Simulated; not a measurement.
# How long does CCSD(T) take for Al2N2H6Cl2?

Al2N2H6Cl2 has 12 atoms, and is taken here as neutral and with spin multiplicity 1. A run at the CCSD(T)/def2-TZVPP level (314 basis functions) finished in 13 min, on 4 threads of an Arm Neoverse V2.

Neighbour distances include: Al–Cl 2.12 Å, Al–Al 2.80 Å, Al–N 1.94 Å, Al–H 1.58 Å. Single points, run with an electronic-structure code.

| Method | Basis | Energy (hartree) | Correlation energy (hartree) | HOMO–LUMO gap (eV) | Dipole (D) | Wall time | Hardware | Notes |
| --- | --- | --- | --- | --- | --- | --- | --- | --- |
| LDA | def2-TZVPP (314 functions) | −1512.76607 | – | 5.94 | – | 1.9 s | 4 threads, Arm Neoverse V2 |  |
| BLYP-D4 | def2-TZVPP (314 functions) | −1518.74989 | – | 6.05 | – | 3.3 s | 4 threads, Arm Neoverse V2 |  |
| B97M-V | def2-TZVPP (314 functions) | −1518.41435 | – | 6.72 | – | 13 s | 4 threads, Arm Neoverse V2 |  |
| r²SCAN-D4 | def2-TZVPP (314 functions) | −1518.60982 | – | 6.92 | 2.14 | 7.5 s | 4 threads, Arm Neoverse V2 | also forces |
| BHLYP-D4 | def2-TZVPP (314 functions) | −1518.73923 | – | 10.12 | – | 6.0 s | 4 threads, Arm Neoverse V2 |  |
| HSE06-D4 | def2-TZVPP (314 functions) | −1518.09119 | – | 7.41 | – | 6.5 s | 4 threads, Arm Neoverse V2 |  |
| PBE0-D4 | def2-TZVPP (314 functions) | −1518.12542 | – | 8.18 | – | 6.0 s | 4 threads, Arm Neoverse V2 |  |
| B2PLYP | def2-TZVPP (314 functions) | −1518.19840 | – | – | – | 9.0 s | 4 threads, Arm Neoverse V2 | 22 frozen orbitals |
| MP2 | def2-QZVPP (574 functions) | −1516.74727 | −1.06022 | – | – | 38 s | 4 threads, Arm Neoverse V2 | 22 frozen orbitals |
| RPA@PBE | def2-TZVPP (314 functions) | −1517.19161 | −1.61908 | – | – | 7.5 s | 4 threads, Arm Neoverse V2 | 22 frozen orbitals |
| CCSD(T) | cc-pV(T+d)Z (300 functions) | −1516.74409 | −1.08068 | – | – | 13 s | 1 × NVIDIA H100 + 2 threads, AMD EPYC 7R13 (Zen 3) | 22 frozen orbitals |
| CCSD(T) | def2-TZVPP (314 functions) | −1516.72147 | −1.07968 | – | – | 13 min | 4 threads, Arm Neoverse V2 | 22 frozen orbitals |

On like hardware and at like settings, B2PLYP/def2-TZVPP took about 4.9 times as long as LDA/def2-TZVPP, RPA@PBE/def2-TZVPP about 4.1 times and CCSD(T)/def2-TZVPP about 430 times. No ratio to LDA/def2-TZVPP is drawn for r²SCAN-D4/def2-TZVPP, MP2/def2-QZVPP or CCSD(T)/cc-pV(T+d)Z, since the runs differ in hardware or settings.

The CCSD(T)/def2-TZVPP run was launched with `dft run in.yaml --threads 4 --pin off --events-out ev --progress --plain --max-ram 11315MiB`.

Each time is the wall time of a single run on a shared host, where other jobs can slow it. Other jobs may have used the GPU too. The times of the program are those of a development build of December 2026. Unless noted, its times include a search for a lower state from other starts. The results hold for the settings shown, and need not be converged.
